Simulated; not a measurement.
C5H8OSi2: results and run times by method

C5H8OSi2 (SMILES O=CC1=C[SiH2]C([SiH3])=C1) has 16 atoms, and is taken here as neutral and with spin multiplicity 1. A run at the CCSD(T)/def2-SVP level (160 basis functions) needed 2.2 min, on 2 threads of an Intel Xeon at 2.5 GHz (Skylake/Cascade Lake).

Neighbour distances include: Si–C 1.87 to 1.89 Å, C–O 1.21 Å, C–C 1.36 to 1.49 Å, Si–H 1.49 Å. Single points, computed with an electronic-structure code. Hardware for each run: 2 threads of an Intel Xeon at 2.5 GHz (Skylake/Cascade Lake).

Method   Basis                       Energy (hartree)  Correlation energy (hartree)  Wall time  Notes
MP2      def2-TZVPP (382 functions)  −848.06023        −1.24914                      79 s       16 frozen orbitals
CCSD(T)  def2-SVP (160 functions)    −847.43318        −1.13018                      2.2 min    16 frozen orbitals

No ratio is drawn from the two times, since the runs differ in settings.

Another geometry was used too. Neighbour distances include: Si–C 1.88 to 1.90 Å, C–O 1.21 Å, C–C 1.34 to 1.46 Å, Si–H 1.46 to 1.47 Å. Single point, computed with an electronic-structure code. Settings: def2-SVP (160 functions); no search from other starts. r²SCAN-D4 took 6.3 s on 2 threads of an Intel Xeon at 2.5 GHz (Skylake/Cascade Lake). Result: energy −848.91798 hartree, HOMO–LUMO gap 2.89 eV.

The CCSD(T)/def2-SVP run was launched with:
    dft run input.yaml --threads 2 --pin off --max-ram 5220MiB --events-out events.jsonl --progress --plain --runs-dir runs

Each time is the wall time of a single run on a shared host, where other jobs can slow it. The times of the program are those of a development build of December 2026. Unless noted, its times include a search for a lower state from other starts. The results hold for the settings shown, and need not be converged.
